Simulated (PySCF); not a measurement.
C4H11NOSi2 at 2 levels of theory: results, times and hardware

C4H11NOSi2 (SMILES CC(=O)[SiH]1CC[SiH2]N1) has 19 atoms, and is taken here as neutral and with spin multiplicity 1. An NMR calculation at the PBE0/pcSseg-1 level (205 basis functions) needed 69 s in PySCF, on 1 thread of an Arm Neoverse N1. Every run below took under five minutes.

Neighbour distances include: Si–N 1.75 Å, Si–C 1.89 to 1.93 Å, C–O 1.21 Å, C–C 1.51 to 1.54 Å. NMR calculations, run with PySCF 2.14.0 (with in-house routines). Settings: pcSseg-1 (205 functions); density fitting. Each run used 1 thread of an Arm Neoverse N1.

Method  Mean C shielding (ppm)  Mean H shielding (ppm)  HOMO–LUMO gap (eV)  Wall time  Notes
PBE0    108.4                   28.86                   5.58                69 s       continuum solvent, benzene
WP04    96.4                    29.48                   4.53                67 s

No ratio is drawn from the two times, since the runs differ in settings.

Times are wall-clock times, each measured once on a host shared with other jobs, which makes it rough. The results hold for the settings shown, and need not be converged.
